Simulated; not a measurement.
# Timings for C2H10SSi2: HF and r²SCAN

C2H10SSi2 (SMILES CC([SiH3])S[SiH3]) has 15 atoms, and is taken here as neutral and with spin multiplicity 1. A run at the r²SCAN-D4/def2-SVP level (132 basis functions) took 1.9 s, on 4 threads of an Arm Neoverse V1.

Neighbour distances include: Si–S 2.13 Å, C–S 1.85 Å, Si–C 1.91 Å, C–C 1.52 Å. Single points, run with an electronic-structure code. Each one ran with 4 threads of an Arm Neoverse V1.
- r²SCAN-D4 (def2-SVP, 132 functions; no search from other starts): 1.9 s; energy −1058.91203 hartree
- HF (STO-3G, 47 functions): 0.16 s; energy −1045.04519 hartree

No cost ratio is given, since the runs differ in settings.

The r²SCAN-D4/def2-SVP run was launched with `dft run input.yaml --threads 4 --pin off --max-ram 7830MiB --events-out events.jsonl --progress --plain --runs-dir runs`.

Each time is the wall time of a single run on a shared host, where other jobs can slow it. The program was a development build of December 2026, and later builds may differ in speed. Unless noted, its times include a search for a lower state from other starts. The results hold for the settings shown, and need not be converged.
